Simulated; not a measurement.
How long does CCSD(T) take for PNH2O?

PNH2O (SMILES N=[PH]=O) has 5 atoms, and is taken here as neutral and with spin multiplicity 1. A run at the CCSD(T)/def2-TZVPP level (132 basis functions) needed 16 s, on 1 thread of an Arm Neoverse V1. Every run below took under a minute.

Neighbour distances: P–O 1.46 Å, P–N 1.54 Å, P–H 1.39 Å, N–H 1.01 Å. Single points, run with an electronic-structure code. Hardware for each run: 1 thread of an Arm Neoverse V1.

Method     Basis                    Energy (hartree)  Wall time  Notes
r²SCAN-D4  def2-SVP (56 functions)  −472.20644        1.3 s      no search from other starts
HF         STO-3G (21 functions)    −465.45326        0.10 s

No cost ratio is given, since the runs differ in settings.

Another geometry was used too. Neighbour distances: P–O 1.48 Å, P–N 1.54 Å, P–H 1.41 Å, N–H 1.02 Å. Single point, computed with an electronic-structure code. Settings: def2-TZVPP (132 functions). CCSD(T) (7 frozen orbitals) took 16 s on 1 thread of an Arm Neoverse V1. Result: energy −471.91239 hartree, correlation energy −0.63662 hartree.

The CCSD(T)/def2-TZVPP run was launched with:
    dft run input.yaml --threads 1 --pin off --max-ram 2610MiB --events-out events.jsonl --progress --plain --runs-dir runs

Times are wall-clock times, each measured once on a shared host, where other jobs can slow it. The program was a development build of December 2026, and later builds may differ in speed. Unless noted, its times include a search for a lower state from other starts. Results belong to these settings; their convergence is not shown here.
